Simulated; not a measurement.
# What HF and r²SCAN cost for C4H8OSeSi

C4H8OSeSi (SMILES [SiH3]OC1CC=C[Se]1) has 15 atoms, and is taken here as neutral and with spin multiplicity 1. A run at the r²SCAN-D4/def2-SVP level (160 basis functions) took 2.5 s, on 4 threads of an Arm Neoverse V1. Every run below took under ten seconds.

Neighbour distances include: C–Se 1.89 to 2.03 Å, Si–O 1.63 Å, C–O 1.36 Å, C–C 1.32 to 1.53 Å. Single points, computed with an electronic-structure code. Hardware for each run: 4 threads of an Arm Neoverse V1.

| Method | Basis | Energy (hartree) | Wall time | Notes |
| --- | --- | --- | --- | --- |
| r²SCAN-D4 | def2-SVP (160 functions) | −2922.77891 | 2.5 s | no search from other starts |
| HF | STO-3G (60 functions) | −2887.27895 | 0.32 s |  |

No cost ratio is given, since the runs differ in settings.

The r²SCAN-D4/def2-SVP run was launched with `dft run input.yaml --threads 4 --pin off --max-ram 7830MiB --events-out events.jsonl --progress --plain --runs-dir runs`.

Each time is the wall time of a single run on a host shared with other jobs, which makes it rough. The times of the program are those of a development build of December 2026. Unless noted, its times include a search for a lower state from other starts. The results hold for the settings shown, and need not be converged.
